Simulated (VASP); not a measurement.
# Timings for RuTe: PBE and r²SCAN

The system is a crystal of composition RuTe. A run at the r²SCAN level (2 atoms, 12×12×12 k mesh) finished in 5.7 min in VASP, with 1 MPI rank on an AMD EPYC (Zen 5).

Cell: 2 atoms, space group Pm-3m, edges of 3.322 Å, angles of 90°, 18.33 Å³ per atom. Single points with populations, computed with VASP 6.6.1. Settings: a 12×12×12 k mesh; spin-polarised. Each run used 1 MPI rank on an AMD EPYC (Zen 5).

| Method | Basis | Gap (eV) | Pressure (GPa) | Net moment (μB) | Wall time |
| --- | --- | --- | --- | --- | --- |
| PBE | PAW (Ru_pv, Te), 500 eV | none | −0.2 | 0.67 | 50 s |
| r²SCAN | PAW (Ru_pv, Te), 550 eV | none | −1.3 | 1.00 | 5.7 min |

No ratio is drawn from the two times, since the runs differ in settings. The time of r²SCAN includes a first step with PBE, which took 78 s.

Each step of the r²SCAN run was launched with `mpirun -np 1 vasp_std > vasp.out`.

Times are wall-clock times, each measured once on a shared host, where other jobs can slow it. Results belong to these settings; their convergence is not shown here.
